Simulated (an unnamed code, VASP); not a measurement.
# W18CuS36: results and run times by method

The system is a supercell of composition W18CuS36 with a charge of +1 per cell. A run at the PBE0 level (55 atoms, 1×1×1 k mesh) finished in 11 min in VASP, on one NVIDIA H100 GPU and 4 MPI ranks on an AMD EPYC 7R13 (Zen 3).

Cell: 55 atoms, edges of 9.381, 9.381 and 12.165 Å, angles of 90°, 90° and 120°, 16.86 Å³ per atom. Single points with forces and stress, run with VASP 6.6.1. Settings: plane waves to 520 eV with PAW (Cu, S, W_sv); a 1×1×1 k mesh; no spin polarisation.
- PBE: 8.9 min with 1 MPI rank on an Intel Xeon; largest force 0.011 eV/Å
- PBE0 (PRECFOCK = Fast): 11 min on one NVIDIA H100 GPU and 4 MPI ranks on an AMD EPYC 7R13 (Zen 3); largest force 0.572 eV/Å

No ratio is drawn from the two times, since the runs differ in hardware and settings. The time of PBE0 includes a first step with PBE, which took 3.4 min. A busy host probably lengthened the run of PBE0.

Cell: 55 atoms, edges of 9.381, 9.381 and 12.165 Å, angles of 90°, 90° and 120°, 16.86 Å³ per atom. Its atoms' positions may differ from those above. Single points with forces, run with the unnamed code. Settings: a 1×1×1 shifted k mesh; no spin polarisation. Each one ran with one NVIDIA H100 GPU and 2 threads of an AMD EPYC 7R13 (Zen 3).
- PBE (plane waves to 550 eV with PAW (an earlier set)): gap 1.54 eV, largest force 0.019 eV/Å
- r²SCAN (plane waves to 500 eV with PAW (an earlier set)): gap 1.71 eV, largest force 0.310 eV/Å

Each step of the PBE0 run was launched with `mpirun -np 4 vasp_gam > vasp.out`.

Each time is the wall time of a single run on a shared host, where other jobs can slow it. Other jobs may have used the GPU too. Gaps lie between the cell's highest filled and lowest empty level on the k mesh. The 1×1×1 mesh is coarse, and a denser one would cost more. Results belong to these settings; their convergence is not shown here.
